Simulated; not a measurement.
# What r²SCAN and CCSD(T) cost for CH3NaSi

CH3NaSi (SMILES C[Si][Na]) has 6 atoms, and is taken here as neutral and with spin multiplicity 1. A run at the CCSD(T)/def2-TZVPP level (147 basis functions) finished in 16 s, on 2 threads of an Arm Neoverse V2. Every run below took under a minute.

Neighbour distances: Na–Si 2.75 Å, Si–C 1.92 Å, C–H 1.09 Å. Single points, computed with an electronic-structure code. Each one ran with 2 threads of an Arm Neoverse V2.
- r²SCAN-D4 (def2-SVP, 62 functions; no search from other starts): 1.0 s; energy −491.34416 hartree
- HF (STO-3G, 26 functions): 0.08 s; energy −484.43766 hartree

No ratio is drawn from the two times, since the runs differ in settings.

Another geometry was used too. Neighbour distances: Na–Si 2.92 Å, Si–C 1.92 Å, C–H 1.09 to 1.10 Å. Single point, run with an electronic-structure code. Settings: def2-TZVPP (147 functions). CCSD(T) (7 frozen orbitals) took 16 s on 2 threads of an Arm Neoverse V2. Result: energy −490.85128 hartree, correlation energy −0.51078 hartree.

The CCSD(T)/def2-TZVPP run was launched with `dft run input.yaml --threads 2 --pin off --max-ram 4350MiB --events-out events.jsonl --progress --plain --runs-dir runs`.

Times are wall-clock times, each measured once on a host shared with other jobs, which makes it rough. The program was a development build of December 2026, and later builds may differ in speed. Unless noted, its times include a search for a lower state from other starts. Results belong to these settings; their convergence is not shown here.
